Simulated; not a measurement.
# The cost of calculations on Si47AsO96

The system is a supercell of composition Si47AsO96 with a charge of +1 per cell. A run at the HSE06 level (144 atoms, 1×1×1 k mesh) needed 7.2 min, on 8 threads of an Intel Xeon Platinum 8259CL (Cascade Lake), building on an earlier run. Every run below took under ten minutes.

Cell: 144 atoms, edges of 11.362, 14.372 and 14.189 Å, angles of 90°, 90° and 108.4°, 15.27 Å³ per atom. Single points with forces, computed with an electronic-structure code. Settings: no spin polarisation. Each one ran with 8 threads of an Intel Xeon Platinum 8259CL (Cascade Lake).

| Method | Basis | k mesh | Gap (eV) | Largest force (eV/Å) | Wall time | Notes |
| --- | --- | --- | --- | --- | --- | --- |
| PBE | PAW (an earlier set), 420 eV | 2×2×2 shifted | 3.73 | 0.021 | 3.1 min | started from an earlier run; also populations and analysis of states |
| r²SCAN | PAW (an earlier set), 500 eV | 1×1×1 | 4.34 | 0.554 | 54 s |  |
| HSE06 | PAW (an earlier set), 420 eV | 1×1×1 | 5.67 | 0.766 | 7.2 min | started from an earlier run; also populations and analysis of states |

No ratio to PBE is drawn for r²SCAN or HSE06, since the runs differ in settings.

The HSE06 run was launched with `dft run input.yaml --threads 8 --pin off --max-ram 19783MiB --backend cpu --events-out ev --progress --plain --runs-dir out`.

Each time is the wall time of a single run on a shared host, where other jobs can slow it. The times of the program are those of a development build of December 2026. Gaps lie between the cell's highest filled and lowest empty level on the k mesh. The results hold for the settings shown, and need not be converged.
